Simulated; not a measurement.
# Timings for VGe2: LDA, r²SCAN and more

The system is a crystal of composition VGe2. A run at the r²SCAN level (9 atoms, 6×6×4 k mesh) took 8.0 min, on 1 thread of an Arm Neoverse N1. Every run below took under ten minutes.

Cell: 9 atoms, space group P6_222, edges of 4.774, 4.774 and 6.584 Å, angles of 90°, 90° and 120°, 14.44 Å³ per atom. Single points with forces and stress, computed with an electronic-structure code. Settings: spin-polarised.

| Method | Basis | k mesh | Gap (eV) | Pressure (GPa) | Largest force (eV/Å) | Net moment (μB) | Wall time | Hardware | Notes |
| --- | --- | --- | --- | --- | --- | --- | --- | --- | --- |
| LDA | all-electron LAPW | 7×7×4 | none | −6.0 | 0.069 | 0.00 | 70 s | 8 threads, Intel Xeon Platinum 8259CL (Cascade Lake) | also bands on a path |
| PBEsol | all-electron LAPW | 7×7×4 | none | −2.3 | 0.047 | 0.00 | 76 s | 8 threads, Intel Xeon Platinum 8259CL (Cascade Lake) | also bands on a path |
| r²SCAN | PAW, 500 eV | 6×6×4 | none | −0.1 | 0.025 | 1.13 | 8.0 min | 1 thread, Arm Neoverse N1 | also populations |

No ratio to LDA is drawn for r²SCAN, since the runs differ in hardware and settings.

The r²SCAN run was launched with `dft run input.yaml --threads 1 --pin off --max-ram 3072MiB --backend cpu --events-out ev --progress --plain --runs-dir out`.

Times are wall-clock times, each measured once on a host shared with other jobs, which makes it rough. The program was a development build of December 2026, and later builds may differ in speed. With spin, its times can include a search for a lower state. Some runs may not have reached the lowest state. The results hold for the settings shown, and need not be converged.
